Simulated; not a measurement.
# CH5B2N: results and run times by method

CH5B2N has 9 atoms, and is taken here with a charge of −1 and with spin multiplicity 2. A run at the B2PLYP/cc-pVTZ-DK level (190 basis functions) needed 4.7 s, on 2 threads of an Arm Neoverse V1. Every run below took under ten seconds.

Neighbour distances include: C–N 1.26 Å, B–N 1.34 Å, B–C 1.56 Å, C–H 1.10 Å. Single points, computed with an electronic-structure code. Settings: unrestricted. Hardware for each run: 2 threads of an Arm Neoverse V1.

| Method | Basis | Energy (hartree) | Wall time | Notes |
| --- | --- | --- | --- | --- |
| PBE0-D3(BJ) | def2-TZVP (154 functions) | −145.43517 | 3.5 s |  |
| r²SCAN50 | def2-TZVP (154 functions) | −145.50039 | 7.0 s |  |
| B2PLYP | cc-pVTZ-DK (190 functions) | −145.53787 | 4.7 s | 4 frozen orbitals; density fitting |

No ratio to PBE0-D3(BJ)/def2-TZVP is drawn for B2PLYP/cc-pVTZ-DK, since the runs differ in settings.

The B2PLYP/cc-pVTZ-DK run was launched with `dft run in.yaml --threads 2 --pin off --events-out ev --progress --plain --max-ram 4352MiB`.

Each time is the wall time of a single run on a host shared with other jobs, which makes it rough. The program was a development build of December 2026, and later builds may differ in speed. Unless noted, its times include a search for a lower state from other starts. The results hold for the settings shown, and need not be converged.
